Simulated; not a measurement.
# C9H6 at 3 levels of theory: results, times and hardware

C9H6 (SMILES C#Cc1cccc2c1C2) has 15 atoms, and is taken here as neutral and with spin multiplicity 1. A run at the CCSD(T)/def2-SVP level (156 basis functions) finished in 54 s, on 4 threads of an Arm Neoverse V1.

Neighbour distances: C–C 1.21 to 1.50 Å, C–H 1.07 to 1.10 Å. Single points, run with an electronic-structure code. Hardware for each run: 4 threads of an Arm Neoverse V1.

| Method | Basis | Energy (hartree) | Correlation energy (hartree) | Wall time | Notes |
| --- | --- | --- | --- | --- | --- |
| MP2 | def2-TZVPP (363 functions) | −345.65328 | −1.39834 | 15 s | 9 frozen orbitals |
| CCSD(T) | def2-SVP (156 functions) | −345.13968 | −1.25769 | 54 s | 9 frozen orbitals |

No cost ratio is given, since the runs differ in settings.

Another geometry was used too. Neighbour distances: C–C 1.20 to 1.49 Å, C–H 1.05 to 1.08 Å. Single point, computed with an electronic-structure code. Settings: def2-SVP (156 functions); no search from other starts. r²SCAN-D4 took 2.3 s on 4 threads of an Arm Neoverse V1. Result: energy −345.94471 hartree.

The CCSD(T)/def2-SVP run was launched with `dft run input.yaml --threads 4 --pin off --max-ram 7830MiB --events-out events.jsonl --progress --plain --runs-dir runs`.

Each time is the wall time of a single run on a host shared with other jobs, which makes it rough. The program was a development build of December 2026, and later builds may differ in speed. Unless noted, its times include a search for a lower state from other starts. The results hold for the settings shown, and need not be converged.
